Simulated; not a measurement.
# The cost of calculations on NiAl3

The system is a crystal of composition NiAl3. A run at the r²SCAN level (4 atoms, 12×12×12 k mesh) finished in 5.3 s, on 1 thread of an AMD EPYC 9R45 (Zen 5). Every run below took under five minutes.

Cell: 4 atoms, space group Pm-3m, edges of 3.843 Å, angles of 90°, 14.19 Å³ per atom. Single points with forces and stress, computed with an electronic-structure code. Settings: a 12×12×12 k mesh. Each one ran with 1 thread of an AMD EPYC 9R45 (Zen 5).

| Method | Basis | Gap (eV) | Pressure (GPa) | Wall time | Notes |
| --- | --- | --- | --- | --- | --- |
| PBE | PAW, 420 eV | none | 0.0 | 6.6 s | spin-polarised; also populations |
| r²SCAN | PAW, 500 eV | none | −3.5 | 5.3 s | no spin polarisation |

No cost ratio is given, since the runs differ in settings.

Starting cell: 4 atoms, space group Pm-3m, edges of 3.838 Å, angles of 90°, 14.14 Å³ per atom. Relaxation of cell and atoms, computed with an electronic-structure code. Further output: populations. Settings: plane waves to 500 eV with PAW; a 12×12×12 k mesh; spin-polarised. r²SCAN took 2.4 min on 1 thread of an Arm Neoverse V2. Result: relaxed volume 13.77 Å³/atom, no gap.

The r²SCAN (single point) run was launched with `dft run input.yaml --threads 1 --pin off --max-ram 2560MiB --backend cpu --events-out ev --progress --plain --runs-dir out`.

Each time is the wall time of a single run on a shared host, where other jobs can slow it. The times of the program are those of a development build of December 2026. With spin, its times can include a search for a lower state. Some runs may not have reached the lowest state. The results hold for the settings shown, and need not be converged.
